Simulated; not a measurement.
# How long does r²SCAN take for C2H8BeSi?

C2H8BeSi has 12 atoms, and is taken here as neutral and with spin multiplicity 1. A run at the r²SCAN-D4/def2-SVP level (95 basis functions) finished in 2.0 s, on 2 threads of an Arm Neoverse V1.

Neighbour distances include: Si–C 1.90 Å, C–C 1.54 Å, Be–C 1.69 to 2.12 Å, Si–H 1.46 Å. Single points, run with an electronic-structure code. Each run used 2 threads of an Arm Neoverse V1.
- r²SCAN-D4 (def2-SVP, 95 functions; no search from other starts): 2.0 s; energy −384.96297 hartree
- HF (STO-3G, 32 functions): 0.14 s; energy −379.48669 hartree

No ratio is drawn from the two times, since the runs differ in settings.

The r²SCAN-D4/def2-SVP run was launched with `dft run input.yaml --threads 2 --pin off --max-ram 4350MiB --events-out events.jsonl --progress --plain --runs-dir runs`.

Times are wall-clock times, each measured once on a shared host, where other jobs can slow it. The times of the program are those of a development build of December 2026. Unless noted, its times include a search for a lower state from other starts. The results hold for the settings shown, and need not be converged.
